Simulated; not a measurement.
CuN2H6Br at 2 levels of theory: results, times and hardware

The system is a crystal of composition CuN2H6Br. A run at the r²SCAN level (20 atoms, 5×5×5 k mesh) needed 1.8 min, on 1 thread of an Arm Neoverse V1.

Cell: 20 atoms, space group C2/c, edges of 7.250, 7.250 and 5.806 Å, angles of 101.1°, 101.1° and 125.2°, 11.34 Å³ per atom. Single points with forces, stress, populations and field gradients, run with an electronic-structure code. Settings: a 5×5×5 k mesh; no spin polarisation. Each one ran with 1 thread of an Arm Neoverse V1.

Method  Basis        Gap (eV)  Pressure (GPa)  Largest force (eV/Å)  Wall time
PBE     PAW, 420 eV  2.16      0.6             0.162                 46 s
r²SCAN  PAW, 500 eV  2.38      −1.5            0.380                 1.8 min

No cost ratio is given, since the runs differ in settings.

The r²SCAN run was launched with:
    dft run input.yaml --threads 1 --pin off --max-ram 2560MiB --backend cpu --events-out ev --progress --plain --runs-dir out

Each time is the wall time of a single run on a shared host, where other jobs can slow it. The times of the program are those of a development build of December 2026. Gaps are read on the k mesh, which can miss the band edges. The results hold for the settings shown, and need not be converged.
